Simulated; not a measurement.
# What PBE and PBE-QIDH cost for C6H15GaO

C6H15GaO has 23 atoms, and is taken here with a charge of −1 and with spin multiplicity 2. A run at the PBE-QIDH/def2-SVP level (205 basis functions) took 17 s, on 4 threads of an Arm Neoverse V1, building on an earlier run.

Neighbour distances include: Ga–O 1.82 Å, Ga–C 1.97 to 1.98 Å, C–O 1.43 Å, C–C 1.54 Å. Single points, computed with an electronic-structure code. Settings: def2-SVP (205 functions); unrestricted; no search from other starts. Each run used 4 threads of an Arm Neoverse V1.
- PBE-D4 (started from an earlier run): 7.0 s; energy −2236.56678 hartree
- PBE0-D4: 13 s; energy −2236.65648 hartree
- PBE-QIDH (16 frozen orbitals; started from an earlier run): 17 s; energy −2236.16839 hartree

No ratio to PBE-D4 is drawn for PBE0-D4 or PBE-QIDH, because of different settings or a start from an earlier run. The highest filled level lies above zero in at least one run, where the extra charge is then held only by the finite basis.

The PBE-QIDH run was launched with `dft run in.yaml --threads 4 --pin off --events-out ev --progress --plain --max-ram 4787MiB`.

Times are wall-clock times, each measured once on a shared host, where other jobs can slow it. The times of the program are those of a development build of December 2026. Results belong to these settings; their convergence is not shown here.
